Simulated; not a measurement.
# C8H21MoN3: results and run times by method

C8H21MoN3 has 33 atoms, and is taken here with a charge of −1 and with spin multiplicity 2. A run at the PBE0-D4/def2-SVP level (290 basis functions) needed 5.1 min, on 4 threads of an Intel Xeon Platinum 8488C (Sapphire Rapids). Every run below took under ten minutes.

Neighbour distances include: Mo–N 1.98 Å, Mo–C 1.74 Å, C–N 1.45 Å, C–C 1.48 Å. Single points, computed with an electronic-structure code. Settings: def2-SVP (290 functions); unrestricted; no search from other starts; core potential. Hardware for each run: 4 threads of an Intel Xeon Platinum 8488C (Sapphire Rapids).

| Method | Energy (hartree) | Wall time | Notes |
| --- | --- | --- | --- |
| PBE-D4 | −548.98616 | 31 s | started from an earlier run |
| BHLYP-D4 | −549.12636 | 5.1 min | started from an earlier run |
| PBE0-D4 | −548.98794 | 5.1 min |  |

No ratio to PBE-D4 is drawn for BHLYP-D4 or PBE0-D4, because of different settings or a start from an earlier run. The highest filled level lies above zero in at least one run, where the extra charge is then held only by the finite basis.

The PBE0-D4 run was launched with `dft run in.yaml --threads 4 --pin off --events-out ev --progress --plain --max-ram 6963MiB`.

Each time is the wall time of a single run on a host shared with other jobs, which makes it rough. The program was a development build of December 2026, and later builds may differ in speed. The results hold for the settings shown, and need not be converged.
